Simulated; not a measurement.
# C4H5FSe at 3 levels of theory: results, times and hardware

C4H5FSe (SMILES FC1CC=C[Se]1) has 11 atoms, and is taken here as neutral and with spin multiplicity 1. A run at the CCSD(T)/def2-SVP level (127 basis functions) needed 27 s, on 2 threads of an Intel Xeon at 2.7 GHz. Every run below took under a minute.

Neighbour distances: C–Se 1.90 to 1.97 Å, C–F 1.37 Å, C–C 1.34 to 1.52 Å, C–H 1.09 to 1.11 Å. Single points, run with an electronic-structure code. Each run used 2 threads of an Intel Xeon at 2.7 GHz.
- MP2 (def2-TZVPP, 273 functions; 14 frozen orbitals): 14 s; energy −2654.90393 hartree, correlation energy −1.17126 hartree
- CCSD(T) (def2-SVP, 127 functions; 14 frozen orbitals): 27 s; energy −2654.15784 hartree, correlation energy −1.02296 hartree

No ratio is drawn from the two times, since the runs differ in settings.

Another geometry was used too. Neighbour distances: C–Se 1.90 to 1.99 Å, C–F 1.37 Å, C–C 1.32 to 1.53 Å, C–H 1.08 to 1.10 Å. Single point, run with an electronic-structure code. Settings: def2-SVP (127 functions); no search from other starts. r²SCAN-D4 took 4.2 s on 2 threads of an Intel Xeon at 2.7 GHz. Result: energy −2656.17551 hartree.

The CCSD(T)/def2-SVP run was launched with `dft run input.yaml --threads 2 --pin off --max-ram 4350MiB --events-out events.jsonl --progress --plain --runs-dir runs`.

Times are wall-clock times, each measured once on a shared host, where other jobs can slow it. The program was a development build of December 2026, and later builds may differ in speed. Unless noted, its times include a search for a lower state from other starts. Results belong to these settings; their convergence is not shown here.
